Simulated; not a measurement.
# Timings for In10Ga6P16: PBEsol and HSE06

The system is an interface cell of composition In10Ga6P16. A run at the HSE06+SOC level (32 atoms, 4×4×1 k mesh) finished in 3.7 min, on one NVIDIA GB300 GPU and 8 threads of an Arm Neoverse V2. Every run below took under five minutes.

Cell: 32 atoms, edges of 3.846, 3.846 and 48.004 Å, angles of 90°. Single point with forces, populations and analysis of states, run with an electronic-structure code. Settings: plane waves to 420 eV with PAW; a 4×4×1 k mesh; noncollinear spin. HSE06+SOC took 3.7 min on one NVIDIA GB300 GPU and 8 threads of an Arm Neoverse V2. Result: gap 1.64 eV, largest force 0.047 eV/Å.

Another structure of this composition, at the start: 32 atoms, edges of 3.846, 3.846 and 47.354 Å, angles of 90°. Relaxation of the atoms and part of the cell, run with an electronic-structure code. Further output: populations. Settings: plane waves to 420 eV with PAW; a 6×6×1 k mesh; no spin polarisation. PBEsol took 16 s on one NVIDIA GB300 GPU and 8 threads of an Arm Neoverse V2. Result: gap 0.75 eV.

The HSE06+SOC run was launched with `dft run in.yaml --threads 8 --pin off --max-ram 118750MiB --runs-dir r --events-out ev --progress --plain --backend cuda --devices 0,`.

Times are wall-clock times, each measured once on a shared host, where other jobs can slow it. Other jobs may have used the GPU too. The program was a development build of December 2026, and later builds may differ in speed. With spin, its times can include a search for a lower state. Gaps lie between the cell's highest filled and lowest empty level on the k mesh. Results belong to these settings; their convergence is not shown here.
